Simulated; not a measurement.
# The cost of calculations on CH4BMgN

CH4BMgN has 8 atoms, and is taken here as neutral and with spin multiplicity 1. A run at the CCSD(T)/def2-TZVPP level (181 basis functions) finished in 44 s, on 2 threads of an AMD EPYC 7B13 (Zen 3). Every run below took under a minute.

Neighbour distances include: Mg–N 1.88 Å, Mg–B 2.22 Å, B–C 1.39 Å, N–H 1.01 Å. Single points, run with an electronic-structure code. Settings: def2-TZVPP (181 functions). Each run used 2 threads of an AMD EPYC 7B13 (Zen 3).

| Method | Energy (hartree) | Correlation energy (hartree) | HOMO–LUMO gap (eV) | Wall time | Notes |
| --- | --- | --- | --- | --- | --- |
| PBE-D4 | −319.90026 | – | – | 1.5 s |  |
| r²SCAN-D4 | −320.08586 | – | – | 2.6 s |  |
| B3LYP-D4 | −320.22731 | – | – | 2.0 s |  |
| PBE0-D4 | −319.93050 | – | 4.54 | 2.0 s |  |
| ωB97M-V | −320.12090 | – | – | 6.0 s |  |
| CCSD(T) | −319.66449 | −0.72833 | – | 44 s | 4 frozen orbitals |

At the same numerical settings on the same kind of machine, r²SCAN-D4 took about 1.8 times as long as PBE-D4, ωB97M-V about 4.1 times and CCSD(T) about 30 times.

The CCSD(T) run was launched with `dft run in.yaml --threads 2 --pin off --events-out ev --progress --plain --max-ram 4352MiB`.

Each time is the wall time of a single run on a shared host, where other jobs can slow it. The times of the program are those of a development build of December 2026. Unless noted, its times include a search for a lower state from other starts. The results hold for the settings shown, and need not be converged.
